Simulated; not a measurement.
C3H8N2Si2: results and run times by method

C3H8N2Si2 (SMILES C=C[SiH](C#N)N[SiH3]) has 15 atoms, and is taken here as neutral and with spin multiplicity 1. A run at the CCSD(T)/def2-SVP level (146 basis functions) took 72 s, on 2 threads of an Intel Xeon at 2.5 GHz (Skylake/Cascade Lake). Every run below took under five minutes.

Neighbour distances include: Si–N 1.73 to 1.75 Å, Si–C 1.86 to 1.88 Å, C–N 1.16 Å, C–C 1.34 Å. Single points, computed with an electronic-structure code. Hardware for each run: 2 threads of an Intel Xeon at 2.5 GHz (Skylake/Cascade Lake).

Method   Basis                       Energy (hartree)  Correlation energy (hartree)  Wall time  Notes
MP2      def2-TZVPP (351 functions)  −806.29394        −1.10938                      45 s       15 frozen orbitals
CCSD(T)  def2-SVP (146 functions)    −805.71300        −1.00229                      72 s       15 frozen orbitals

No cost ratio is given, since the runs differ in settings.

Another geometry was used too. Neighbour distances include: Si–N 1.73 to 1.74 Å, Si–C 1.87 to 1.88 Å, C–N 1.15 Å, C–C 1.32 Å. Single point, computed with an electronic-structure code. Settings: def2-SVP (146 functions); no search from other starts. r²SCAN-D4 took 5.7 s on 2 threads of an Intel Xeon at 2.5 GHz (Skylake/Cascade Lake). Result: energy −807.08982 hartree, HOMO–LUMO gap 4.98 eV.

The CCSD(T)/def2-SVP run was launched with:
    dft run input.yaml --threads 2 --pin off --max-ram 5220MiB --events-out events.jsonl --progress --plain --runs-dir runs

Times are wall-clock times, each measured once on a shared host, where other jobs can slow it. The times of the program are those of a development build of December 2026. Unless noted, its times include a search for a lower state from other starts. The results hold for the settings shown, and need not be converged.
